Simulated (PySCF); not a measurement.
# What KT3 and PBE0 cost for C3H10GeSSi

C3H10GeSSi (SMILES CC(=S)[SiH2][CH2][GeH3]) has 16 atoms, and is taken here as neutral and with spin multiplicity 1. An NMR calculation at the PBE0/pcSseg-1 level (190 basis functions) finished in 30 s in PySCF, on 1 thread of an Arm Neoverse V1. Every run below took under a minute.

Neighbour distances include: Ge–C 1.96 Å, C–S 1.63 Å, Si–C 1.87 to 1.91 Å, C–C 1.49 Å. NMR calculations, run with PySCF 2.14.0 (with in-house routines). Settings: pcSseg-1 (190 functions); density fitting. Each one ran with 1 thread of an Arm Neoverse V1.

| Method | Mean C shielding (ppm) | Mean H shielding (ppm) | HOMO–LUMO gap (eV) | Wall time | Notes |
| --- | --- | --- | --- | --- | --- |
| KT3 | 73.3 | 28.27 | 1.96 | 39 s |  |
| PBE0 | 61.4 | 28.06 | 4.01 | 30 s | continuum solvent, tetrahydrofuran |

No cost ratio is given, since the runs differ in settings.

Each time is the wall time of a single run on a shared host, where other jobs can slow it. Results belong to these settings; their convergence is not shown here.
